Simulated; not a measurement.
# SnGeO4 at 2 levels of theory: results, times and hardware

The system is a crystal of composition SnGeO4. A run at the r²SCAN level (6 atoms, 6×6×10 k mesh) needed 7.1 s, on 1 thread of an AMD EPYC 9R45 (Zen 5), building on an earlier run. Every run below took under a minute.

Cell: 6 atoms, space group Cmmm, edges of 4.656, 4.656 and 3.083 Å, angles of 90°, 90° and 91°, 11.13 Å³ per atom. Single points, run with an electronic-structure code. Settings: a 6×6×10 k mesh; no spin polarisation. Each one ran with 1 thread of an AMD EPYC 9R45 (Zen 5).

| Method | Basis | Gap (eV) | Pressure (GPa) | Wall time | Notes |
| --- | --- | --- | --- | --- | --- |
| PBE | PAW, 420 eV | 0.67 | 0.0 | 48 s | also forces, stress, bands on a path, DOS, Bader charges, populations and fields on a grid |
| r²SCAN | PAW, 500 eV | 1.32 | – | 7.1 s | started from an earlier run; also analysis of states |

No ratio is drawn from the two times, since the runs differ in settings.

The r²SCAN run was launched with `dft run input.yaml --threads 1 --pin off --max-ram 2560MiB --backend cpu --events-out ev --progress --plain --runs-dir out`.

Each time is the wall time of a single run on a host shared with other jobs, which makes it rough. The times of the program are those of a development build of December 2026. Gaps are read on the k mesh, which can miss the band edges. The results hold for the settings shown, and need not be converged.
